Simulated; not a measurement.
# The cost of calculations on TlAsF6

The system is a crystal of composition TlAsF6. A run at the HSE06 level (8 atoms, 4×4×4 k mesh) needed 68 s, on 4 threads of an Arm Neoverse V2. Every run below took under five minutes.

Cell: 8 atoms, space group R-3, edges of 4.906 Å, angles of 96.9°, 14.41 Å³ per atom. Single points with forces, stress and bands on a path, computed with an electronic-structure code. Settings: no spin polarisation. Each run used 4 threads of an Arm Neoverse V2.

| Method | Basis | k mesh | Gap (eV) | Pressure (GPa) | Largest force (eV/Å) | Wall time | Notes |
| --- | --- | --- | --- | --- | --- | --- | --- |
| PBE | PAW, 420 eV | 6×6×6 | 4.75 | 6.6 | 0.627 | 4.3 s | also fields on a grid |
| r²SCAN | PAW, 500 eV | 6×6×6 | 5.25 | 1.1 | 0.032 | 6.1 s |  |
| HSE06 | PAW, 420 eV | 4×4×4 | 6.05 | 1.6 | 0.335 | 68 s |  |
| PBE0 | PAW, 420 eV | 4×4×4 | 6.79 | 1.6 | 0.325 | 70 s | also fields on a grid |

No ratio to PBE is drawn for r²SCAN, HSE06 or PBE0, since the runs differ in settings.

Starting cell: 8 atoms, space group R-3, edges of 5.097 Å, angles of 96.7°, 16.18 Å³ per atom. Relaxation of cell and atoms, run with an electronic-structure code. Settings: plane waves to 500 eV with PAW; a 6×6×6 k mesh; no spin polarisation. r²SCAN+rVV10 took 42 s on 4 threads of an Arm Neoverse V2. Result: relaxed volume 14.41 Å³/atom, gap 5.23 eV.

The HSE06 run was launched with `dft run input.yaml --threads 4 --pin off --max-ram 5529MiB --backend cpu --events-out ev --progress --plain --runs-dir out`.

Each time is the wall time of a single run on a host shared with other jobs, which makes it rough. The times of the program are those of a development build of December 2026. Gaps are read on the k mesh, which can miss the band edges. The results hold for the settings shown, and need not be converged.
